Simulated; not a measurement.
How long does CCSD(T) take for CH7BOSi?

CH7BOSi (SMILES C[SiH2]BO) has 11 atoms, and is taken here as neutral and with spin multiplicity 1. A run at the CCSD(T)/def2-TZVPP level (233 basis functions) took 7.1 min, on 2 threads of an Arm Neoverse V1. Every run below took under ten minutes.

Neighbour distances include: Si–C 1.88 Å, B–Si 2.03 Å, B–O 1.35 Å, Si–H 1.49 to 1.50 Å. Single points, computed with an electronic-structure code. Each one ran with 2 threads of an Arm Neoverse V1.

Method     Basis                       Energy (hartree)  Correlation energy (hartree)  HOMO–LUMO gap (eV)  Dipole (D)  Wall time  Notes
BLYP-D4    def2-TZVPP (233 functions)  −431.94179        –                             4.52                –           3.2 s
revPBE-D4  def2-TZVPP (233 functions)  −431.90081        –                             4.51                –           2.8 s
B97M-V     def2-TZVPP (233 functions)  −431.90215        –                             4.97                –           13 s
r²SCAN-D4  def2-TZVPP (233 functions)  −431.87876        –                             4.99                1.79        6.5 s      also forces
HSE06-D4   def2-TZVPP (233 functions)  −431.68478        –                             5.89                –           4.0 s
LC-ωPBE    def2-TZVPP (233 functions)  −431.80957        –                             11.69               –           3.5 s
PBE0-D4    def2-TZVPP (233 functions)  −431.70009        –                             6.68                –           3.7 s
B2PLYP     def2-TZVPP (233 functions)  −431.74900        –                             –                   –           7.0 s      8 frozen orbitals
MP2        def2-QZVPP (451 functions)  −431.24192        −0.69319                      –                   –           28 s       8 frozen orbitals
RPA@PBE    def2-TZVPP (233 functions)  −431.60346        −1.11789                      –                   –           7.0 s      8 frozen orbitals
CCSD(T)    def2-TZVPP (233 functions)  −431.25194        −0.71904                      –                   –           7.1 min    8 frozen orbitals

At the same numerical settings on the same kind of machine, B2PLYP/def2-TZVPP took about 2.2 times as long as BLYP-D4/def2-TZVPP, RPA@PBE/def2-TZVPP about 2.2 times and CCSD(T)/def2-TZVPP about 130 times. No ratio to BLYP-D4/def2-TZVPP is drawn for r²SCAN-D4/def2-TZVPP or MP2/def2-QZVPP, since the runs differ in settings.

The CCSD(T)/def2-TZVPP run was launched with:
    dft run in.yaml --threads 2 --pin off --events-out ev --progress --plain --max-ram 4352MiB

Each time is the wall time of a single run on a shared host, where other jobs can slow it. The program was a development build of December 2026, and later builds may differ in speed. Unless noted, its times include a search for a lower state from other starts. Results belong to these settings; their convergence is not shown here.
